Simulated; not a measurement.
The cost of calculations on Ga2P

Ga2P has 3 atoms, and is taken here with a charge of +1 and with spin multiplicity 3, which need not be its ground state. A run at the CCSD(T)/cc-pVDZ level (72 basis functions) finished in 61 s, on 1 thread of an Arm Neoverse V1. Every run below took under five minutes.

Neighbour distances: Ga–P 2.39 Å. Single points, computed with an electronic-structure code. Settings: cc-pVDZ (72 functions). Each run used 1 thread of an Arm Neoverse V1.

Method   Energy (hartree)  Correlation energy (hartree)  Wall time  Notes
LDA      −4183.39415       –                             11 s       unrestricted
PBE      −4189.98258       –                             20 s       unrestricted
B97M-V   −4189.88334       –                             1.8 min    unrestricted
r²SCAN   −4190.65361       –                             53 s       unrestricted
HF       −4186.94604       –                             14 s       unrestricted
B3LYP    −4190.83669       –                             33 s       unrestricted
PBE0     −4190.08006       –                             19 s       unrestricted
ωB97M-V  −4190.48896       –                             46 s       unrestricted
B2PLYP   −4189.75257       –                             40 s       33 frozen orbitals; unrestricted
MP2      −4187.09338       −0.15351                      26 s       33 frozen orbitals; restricted open-shell
RPA@PBE  −4187.21682       −0.32884                      40 s       33 frozen orbitals; unrestricted
CCSD(T)  −4187.17744       −0.23158                      61 s       23 frozen orbitals; unrestricted; density fitting

No ratio to PBE is drawn for the higher levels, because of different settings or searches for a lower state.

The CCSD(T) run was launched with:
    dft run in.yaml --threads 1 --pin off --events-out ev --progress --plain --max-ram 2393MiB

Times are wall-clock times, each measured once on a host shared with other jobs, which makes it rough. The times of the program are those of a development build of December 2026. Unless noted, its times include a search for a lower state from other starts. Results belong to these settings; their convergence is not shown here.
